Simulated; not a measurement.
# How long does r²SCAN take for Cu4In4Se7S?

The system is a periodic cell of composition Cu4In4Se7S. A run at the r²SCAN level (64 atoms, 1×1×1 shifted k mesh) took 11 s, on one NVIDIA H100 GPU and 4 threads of an AMD EPYC 7R13 (Zen 3).

Cell: 64 atoms, edges of 11.452, 11.452 and 11.529 Å, angles of 90°, 23.62 Å³ per atom. Single point with forces, populations and analysis of states, computed with an electronic-structure code. Settings: plane waves to 500 eV with PAW; a 1×1×1 shifted k mesh; no spin polarisation; symmetry off. r²SCAN took 11 s on one NVIDIA H100 GPU and 4 threads of an AMD EPYC 7R13 (Zen 3). Result: gap 1.16 eV, largest force 0.206 eV/Å.

Starting cell: 64 atoms, space group P1, edges of 11.458, 11.458 and 11.530 Å, angles of 90°, 23.65 Å³ per atom. Relaxation of the atoms and part of the cell, computed with an electronic-structure code. Further output: populations. Settings: plane waves to 420 eV with PAW; a 1×1×1 shifted k mesh; no spin polarisation; symmetry off. PBEsol took 18 s on one NVIDIA H100 GPU and 4 threads of an AMD EPYC 7R13 (Zen 3). Result: relaxed volume 23.62 Å³/atom, gap 0.89 eV.

The r²SCAN run was launched with `dft run in.yaml --threads 4 --pin off --max-ram 42750MiB --runs-dir r --events-out ev --progress --plain --backend cuda --devices 0, --max-vram 37GiB`.

Times are wall-clock times, each measured once on a shared host, where other jobs can slow it. Other jobs may have used the GPU too. The program was a development build of December 2026, and later builds may differ in speed. Gaps are read on the k mesh, which can miss the band edges. The results hold for the settings shown, and need not be converged.
